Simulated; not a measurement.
# Timings for Cd15Ge16P32: PBEsol and HSE06

The system is a supercell of composition Cd15Ge16P32 with a charge of −2 per cell. A run at the HSE06 level (63 atoms, 1×1×1 shifted k mesh) took 42 s, on one NVIDIA GB300 GPU and 8 threads of an Arm Neoverse V2. Every run below took under a minute.

Cell: 63 atoms, edges of 11.427, 11.427 and 10.838 Å, angles of 90°, 22.46 Å³ per atom. Single point with forces, populations and analysis of states, run with an electronic-structure code. Settings: plane waves to 420 eV with PAW; a 1×1×1 shifted k mesh; no spin polarisation; symmetry off. HSE06 took 42 s on one NVIDIA GB300 GPU and 8 threads of an Arm Neoverse V2. Result: gap 2.23 eV, largest force 0.279 eV/Å.

Starting cell: 63 atoms, edges of 11.427, 11.427 and 10.838 Å, angles of 90°, 22.46 Å³ per atom. Its atoms' positions may differ from those above. Relaxation of the atoms, run with an electronic-structure code. Further output: populations. Settings: plane waves to 420 eV with PAW; a 1×1×1 shifted k mesh; no spin polarisation; symmetry off. PBEsol took 8.4 s on one NVIDIA GB300 GPU and 8 threads of an Arm Neoverse V2. Result: gap 1.40 eV.

The HSE06 run was launched with `dft run in.yaml --threads 8 --pin off --max-ram 118750MiB --runs-dir r --events-out ev --progress --plain --backend cuda --devices 0,`.

Times are wall-clock times, each measured once on a shared host, where other jobs can slow it. Other jobs may have used the GPU too. The program was a development build of December 2026, and later builds may differ in speed. Gaps lie between the cell's highest filled and lowest empty level on the k mesh. The results hold for the settings shown, and need not be converged.
